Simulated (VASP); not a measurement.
# Timings for Ba3Sr13O16: PBEsol and HSE06

The system is a periodic cell of composition Ba3Sr13O16. A run at the HSE06 level (64 atoms, 1×1×1 k mesh) took 4.4 min in VASP, on one NVIDIA H100 GPU and 1 MPI rank on an Intel Xeon Platinum 8481C (Sapphire Rapids).

Cell: 64 atoms, space group P1, edges of 10.393 Å, angles of 90°, 17.54 Å³ per atom. Single points with forces and stress, computed with VASP 6.6.1. Settings: no spin polarisation.

| Method | Basis | k mesh | Gap (eV) | Pressure (GPa) | Largest force (eV/Å) | Wall time | Hardware | Notes |
| --- | --- | --- | --- | --- | --- | --- | --- | --- |
| PBEsol | PAW (Ba_sv, O, Sr_sv), 700 eV | 1×1×1 shifted | 3.08 | 0.9 | 0.106 | 34 min | 1 MPI rank, AMD EPYC 7R13 (Zen 3) | symmetry off |
| HSE06 | PAW (Ba_sv, O, Sr_sv), 520 eV | 1×1×1 | 3.80 | 3.9 | 0.171 | 4.4 min | 1 × NVIDIA H100 + 1 MPI rank, Intel Xeon Platinum 8481C (Sapphire Rapids) | PRECFOCK = Fast |

No cost ratio is given, since the runs differ in hardware and settings. The time of HSE06 includes a first step with PBE, which took 49 s.

Each step of the HSE06 run was launched with `mpirun -np 1 vasp_gam > vasp.out`.

Times are wall-clock times, each measured once on a shared host, where other jobs can slow it. Gaps are read on the k mesh, which can miss the band edges. The results hold for the settings shown, and need not be converged.
